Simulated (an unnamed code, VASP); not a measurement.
Timings for LaSeCl: PBEsol and r²SCAN

The system is a crystal of composition LaSeCl. A relaxation of cell and atoms at the r²SCAN+rVV10 level (6 atoms, 6×6×2 k mesh) finished in 3.8 min in the unnamed code, on 2 threads of an Arm Neoverse N1.

Starting cell: 6 atoms, space group P6_3mc, edges of 4.403, 4.403 and 11.604 Å, angles of 90°, 90° and 120°, 32.47 Å³ per atom. Relaxation of cell and atoms, computed with the unnamed code. Settings: plane waves to 500 eV with PAW; a 6×6×2 k mesh; no spin polarisation. r²SCAN+rVV10 took 3.8 min on 2 threads of an Arm Neoverse N1. Result: relaxed volume 32.07 Å³/atom, gap 3.42 eV.

The cell is the same as at the start above. Single point with forces and stress, run with VASP 6.6.1. Settings: plane waves to 500 eV with PAW (Cl, La, Se); a 6×6×2 k mesh; no spin polarisation; PBEsol. Result: gap 3.12 eV, pressure 0.0 GPa, largest force 0.010 eV/Å.

The r²SCAN+rVV10 run was launched with:
    dft run input.yaml --threads 2 --pin off --max-ram 2211MiB --backend cpu --events-out ev --progress --plain --runs-dir out

Times are wall-clock times, each measured once on a shared host, where other jobs can slow it. The unnamed code was a development build of December 2026, and later builds may differ in speed. Gaps are read on the k mesh, which can miss the band edges. The results hold for the settings shown, and need not be converged.
